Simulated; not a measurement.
# Timings for Nb2: LDA, RPA@PBE and more

Nb2 (SMILES [Nb][Nb]) has 2 atoms, and is taken here as neutral and with spin multiplicity 1. A run at the RPA@PBE/def2-TZVPP level (112 basis functions) took 17 s, on 2 threads of an AMD EPYC 7R13 (Zen 3). Every run below took under a minute.

Neighbour distances: Nb–Nb 2.05 Å. Single points, computed with an electronic-structure code. Settings: def2-TZVPP (112 functions); core potential. Hardware for each run: 2 threads of an AMD EPYC 7R13 (Zen 3).

| Method | Energy (hartree) | Correlation energy (hartree) | HOMO–LUMO gap (eV) | Wall time | Notes |
| --- | --- | --- | --- | --- | --- |
| LDA | −113.57832 | – | – | 9.5 s |  |
| revPBE-D4 | −113.90744 | – | 0.20 | 14 s |  |
| B97M-V | −113.78270 | – | 0.57 | 47 s |  |
| r²SCAN-D4 | −113.83152 | – | 0.54 | 16 s | also forces |
| HSE06-D4 | −113.75179 | – | 1.36 | 3.7 s |  |
| PBE0-D4 | −113.75071 | – | 2.14 | 1.9 s |  |
| r²SCANh-D4 | −113.78830 | – | 1.28 | 4.4 s |  |
| B2PLYP | −113.68744 | – | – | 3.5 s | no frozen orbitals |
| RPA@PBE | −113.76889 | −1.30203 | – | 17 s | no frozen orbitals |

With matching settings and hardware, r²SCANh-D4 took about 0.09 times as long as B97M-V. A ratio under one can come from fewer iterations or a quieter host. No ratio to B97M-V is drawn for the other higher levels, because of possibly different loads on the hosts.

The RPA@PBE run was launched with `dft run in.yaml --threads 2 --pin off --events-out ev --progress --plain --max-ram 32768MiB --backend cpu`.

Each time is the wall time of a single run on a shared host, where other jobs can slow it. The times of the program are those of a development build of December 2026. Unless noted, its times include a search for a lower state from other starts. The results hold for the settings shown, and need not be converged.
